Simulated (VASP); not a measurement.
# Sr2CaWO6 at 2 levels of theory: results, times and hardware

The system is a crystal of composition Sr2CaWO6. A run at the r²SCAN level (10 atoms, 2×2×2 k mesh) took 1.8 min in VASP, with 1 MPI rank on an Intel Xeon 6975P-C (Granite Rapids).

Cell: 10 atoms, space group Fm-3m, edges of 5.922 Å, angles of 60°, 14.69 Å³ per atom. Single points with forces and stress, run with VASP 6.6.1. Settings: plane waves to 520 eV with PAW (Ca_sv, O, Sr_sv, W_sv); no spin polarisation.
- LDA (6×6×6 mesh): 1.9 min with 1 MPI rank on an Intel Xeon Platinum 8488C (Sapphire Rapids); gap 2.57 eV, pressure −10.3 GPa, largest force 0.693 eV/Å
- r²SCAN (2×2×2 mesh): 1.8 min with 1 MPI rank on an Intel Xeon 6975P-C (Granite Rapids); gap 3.05 eV, pressure −5.2 GPa, largest force 0.796 eV/Å

No ratio is drawn from the two times, since the runs differ in hardware and settings. The forces show that the atoms are well away from equilibrium. The time of r²SCAN includes a first step with PBE, which took 24 s. A busy host probably lengthened the run of r²SCAN.

Each step of the r²SCAN run was launched with `mpirun -np 1 vasp_std > vasp.out`.

Each time is the wall time of a single run on a shared host, where other jobs can slow it. Gaps are read on the k mesh, which can miss the band edges. The results hold for the settings shown, and need not be converged.
